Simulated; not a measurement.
# InSi2F2 at 2 levels of theory: results, times and hardware

InSi2F2 has 5 atoms, and is taken here as neutral and with spin multiplicity 2. A run at the r²SCAN-D4/def2-SVP level (90 basis functions) took 5.1 s, on 2 threads of an Intel Xeon Platinum 8259CL (Cascade Lake). Every run below took under a minute.

Neighbour distances: In–Si 3.10 Å, In–F 2.15 Å, Si–Si 2.26 Å, Si–F 1.84 Å. Single points, run with an electronic-structure code. Settings: unrestricted. Each run used 2 threads of an Intel Xeon Platinum 8259CL (Cascade Lake).

| Method | Basis | Energy (hartree) | Wall time | Notes |
| --- | --- | --- | --- | --- |
| r²SCAN-D4 | def2-SVP (90 functions) | −968.36991 | 5.1 s | no search from other starts; core potential |
| HF | STO-3G (55 functions) | −6449.96568 | 14 s |  |

No cost ratio is given, since the runs differ in settings. ⟨S²⟩ of the unrestricted determinant reaches 1.35, against 0.75 for a pure spin state.

The r²SCAN-D4/def2-SVP run was launched with `dft run input.yaml --threads 2 --pin off --max-ram 4350MiB --events-out events.jsonl --progress --plain --runs-dir runs`.

Each time is the wall time of a single run on a shared host, where other jobs can slow it. The times of the program are those of a development build of December 2026. Unless noted, its times include a search for a lower state from other starts. Results belong to these settings; their convergence is not shown here.
